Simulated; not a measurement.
# How long does r²SCAN take for CH5NOSn?

CH5NOSn (SMILES [H][O+]=C[NH][SnH2-]) has 9 atoms, and is taken here as neutral and with spin multiplicity 1. A run at the r²SCAN-D4/def2-SVP level (93 basis functions) finished in 2.8 s, on 2 threads of an Arm Neoverse N1.

Neighbour distances include: Sn–N 2.35 Å, C–O 1.33 Å, C–N 1.25 Å, Sn–H 1.79 Å. Single points, computed with an electronic-structure code. Hardware for each run: 2 threads of an Arm Neoverse N1.

| Method | Basis | Energy (hartree) | Wall time | Notes |
| --- | --- | --- | --- | --- |
| r²SCAN-D4 | def2-SVP (93 functions) | −385.21214 | 2.8 s | no search from other starts; core potential |
| HF | STO-3G (47 functions) | −6131.09149 | 0.69 s |  |

No ratio is drawn from the two times, since the runs differ in settings.

The r²SCAN-D4/def2-SVP run was launched with `dft run input.yaml --threads 2 --pin off --max-ram 4350MiB --events-out events.jsonl --progress --plain --runs-dir runs`.

Each time is the wall time of a single run on a shared host, where other jobs can slow it. The program was a development build of December 2026, and later builds may differ in speed. Unless noted, its times include a search for a lower state from other starts. The results hold for the settings shown, and need not be converged.
